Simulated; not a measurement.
# C15H19N at 3 levels of theory: results, times and hardware

C15H19N has 35 atoms, and is taken here with a charge of +1 and with spin multiplicity 2. A run at the PBE0-D4/def2-TZVP level (610 basis functions) needed 16 s, on one NVIDIA H100 GPU and 2 threads of an AMD EPYC 7R13 (Zen 3). Every run below took under a minute.

Neighbour distances: C–N 1.19 to 1.43 Å, C–C 1.53 to 1.55 Å, C–H 1.11 Å. Single points, computed with an electronic-structure code. Settings: def2-TZVP (610 functions); unrestricted; no search from other starts; density fitting. Each one ran with one NVIDIA H100 GPU and 2 threads of an AMD EPYC 7R13 (Zen 3).
- PBE-D4 (started from an earlier run): 13 s; energy −636.88242 hartree
- PBE0-D4: 16 s; energy −636.94741 hartree
- r²SCANh-D4 (started from an earlier run): 13 s; energy −637.28853 hartree

No ratio to PBE-D4 is drawn for PBE0-D4 or r²SCANh-D4, because of different settings or a start from an earlier run.

The PBE0-D4 run was launched with `dft run in.yaml --threads 2 --pin off --events-out ev --progress --plain --max-ram 32768MiB --backend cuda --devices 0, --max-vram 18GiB`.

Times are wall-clock times, each measured once on a host shared with other jobs, which makes it rough. Other jobs may have used the GPU too. The times of the program are those of a development build of December 2026. Results belong to these settings; their convergence is not shown here.
